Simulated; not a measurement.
# SnSiF6: results and run times by method

SnSiF6 (SMILES F[Si](F)(F)[Sn]([F])([F])[F]) has 8 atoms, and is taken here as neutral and with spin multiplicity 3, which need not be its ground state. A run at the PBE0/def2-SVPD level (194 basis functions) needed 24 s, on 2 threads of an Arm Neoverse V2.

Neighbour distances: Sn–Si 2.55 Å, Sn–F 1.92 Å, Si–F 1.59 Å. Single point, run with an electronic-structure code. Settings: def2-SVPD (194 functions); unrestricted; core potential. PBE0 took 24 s on 2 threads of an Arm Neoverse V2. Result: energy −1101.71541 hartree.

Another geometry was used too. Neighbour distances: Sn–Si 2.56 Å, Sn–F 1.96 Å, Si–F 1.56 Å. Single point, run with an electronic-structure code. Settings: def2-SVP (128 functions); unrestricted; no search from other starts; core potential. r²SCAN-D4 took 6.3 s on 2 threads of an Arm Neoverse V2. Result: energy −1102.16355 hartree.

The PBE0/def2-SVPD run was launched with `dft run input.yaml --threads 2 --pin off --max-ram 6090MiB --events-out events.jsonl --progress --plain --runs-dir runs`.

Each time is the wall time of a single run on a shared host, where other jobs can slow it. The program was a development build of December 2026, and later builds may differ in speed. Unless noted, its times include a search for a lower state from other starts. Results belong to these settings; their convergence is not shown here.
